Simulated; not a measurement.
Timings for C3H9FGaN: PBE, CCSD(T) and more

C3H9FGaN (SMILES CC(C)[NH][GaH][F]) has 15 atoms, and is taken here as neutral and with spin multiplicity 1. A run at the CCSD(T)/def2-TZVPP level (329 basis functions) finished in 27 s, on one NVIDIA H100 GPU and 2 threads of an AMD EPYC 7R13 (Zen 3). Every run below took under a minute.

Neighbour distances include: Ga–F 1.76 Å, Ga–N 1.80 Å, C–N 1.45 Å, C–C 1.52 Å. Single points, run with an electronic-structure code. Each one ran with one NVIDIA H100 GPU and 2 threads of an AMD EPYC 7R13 (Zen 3).

Method     Basis                       Energy (hartree)  Correlation energy (hartree)  HOMO–LUMO gap (eV)  Dipole (D)  Wall time  Notes
PBE-D4     def2-TZVPP (329 functions)  −2198.74575       –                             4.48                3.00        24 s       also forces
r²SCAN-D4  def2-TZVPP (329 functions)  −2199.20751       –                             5.00                3.04        11 s       also forces
PBE0-D4    def2-TZVPP (329 functions)  −2198.80924       –                             6.52                –           9.5 s
ωB97M-V    def2-TZVPP (329 functions)  −2199.13959       –                             10.49               2.96        38 s       also forces
ωB97X-V    def2-TZVPP (329 functions)  −2199.10237       –                             10.81               –           15 s
B2PLYP     def2-TZVPP (329 functions)  −2198.78644       –                             –                   –           22 s       14 frozen orbitals
MP2        def2-QZVPP (644 functions)  −2197.75060       −1.54266                      –                   –           21 s       14 frozen orbitals
CCSD(T)    def2-TZVPP (329 functions)  −2197.45995       −1.30597                      –                   –           27 s       14 frozen orbitals

No ratio to PBE-D4/def2-TZVPP is drawn for the higher levels, because of different settings or a GPU on a shared host.

The CCSD(T)/def2-TZVPP run was launched with:
    dft run in.yaml --threads 2 --pin off --events-out ev --progress --plain --max-ram 32768MiB --backend cuda --devices 0, --max-vram 18GiB

Each time is the wall time of a single run on a shared host, where other jobs can slow it. Other jobs may have used the GPU too. The program was a development build of December 2026, and later builds may differ in speed. Unless noted, its times include a search for a lower state from other starts. The results hold for the settings shown, and need not be converged.
